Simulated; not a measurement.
How long does HSE06 take for Li17Nb15O48?

The system is a supercell of composition Li17Nb15O48 with a charge of −2 per cell. A run at the HSE06 level (80 atoms, 1×1×1 k mesh) finished in 39 s, on one NVIDIA H100 GPU and 4 threads of an AMD EPYC 7R13 (Zen 3), building on an earlier run. Every run below took under a minute.

Cell: 80 atoms, edges of 11.101 Å, angles of 55.7°, 10.90 Å³ per atom. Single points with forces, run with an electronic-structure code. Settings: a 1×1×1 k mesh; spin-polarised; total moment held. Each one ran with one NVIDIA H100 GPU and 4 threads of an AMD EPYC 7R13 (Zen 3).

Method  Basis                         Gap (eV)  Largest force (eV/Å)  Net moment (μB)  Wall time  Notes
PBE     PAW (an earlier set), 420 eV  0.57      0.025                 2.00             4.2 s      started from an earlier run
r²SCAN  PAW (an earlier set), 500 eV  1.11      0.627                 2.00             6.3 s
HSE06   PAW (an earlier set), 420 eV  2.35      1.086                 2.00             39 s       started from an earlier run; also populations, field gradients and analysis of states

No ratio to PBE is drawn for r²SCAN or HSE06, since the runs differ in settings. The gap is 1.78 eV wider with HSE06 than with PBE.

Each time is the wall time of a single run on a host shared with other jobs, which makes it rough. Other jobs may have used the GPU too. The program was a development build of December 2026, and later builds may differ in speed. With spin, its times can include a search for a lower state. Gaps lie between the cell's highest filled and lowest empty level on the k mesh. The 1×1×1 mesh is coarse, and a denser one would cost more. Results belong to these settings; their convergence is not shown here.
